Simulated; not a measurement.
# Si2PH at 3 levels of theory: results, times and hardware

Si2PH (SMILES [Si]=[Si]=P) has 4 atoms, and is taken here as neutral and with spin multiplicity 1. A geometry optimisation at the PBE0/def2-TZVP level (117 basis functions) took 13 s, on 1 thread of an Intel Xeon 6975P-C (Granite Rapids). Every run below took under a minute.

Neighbour distances: Si–P 2.13 Å, Si–Si 2.19 Å, P–H 1.40 Å. Single points, computed with an electronic-structure code. Hardware for each run: 1 thread of an Intel Xeon 6975P-C (Granite Rapids).
- r²SCAN-D4 (def2-SVP, 59 functions; no search from other starts): 0.71 s; energy −920.45044 hartree, HOMO–LUMO gap 0.35 eV
- HF (STO-3G, 28 functions): 0.14 s; energy −908.46369 hartree

No cost ratio is given, since the runs differ in settings.

Neighbour distances at the start: Si–P 2.13 Å, Si–Si 2.19 Å, P–H 1.40 Å. Geometry optimisation, computed with an electronic-structure code. Settings: def2-TZVP (117 functions). PBE0 took 13 s on 1 thread of an Intel Xeon 6975P-C (Granite Rapids). Result: energy −920.46917 hartree, dipole 0.61 D.

The PBE0/def2-TZVP run was launched with `dft run in.yaml --threads 1 --pin off --events-out ev --progress --plain --max-ram 2176MiB`.

Times are wall-clock times, each measured once on a shared host, where other jobs can slow it. The program was a development build of December 2026, and later builds may differ in speed. Unless noted, its times include a search for a lower state from other starts. The results hold for the settings shown, and need not be converged.
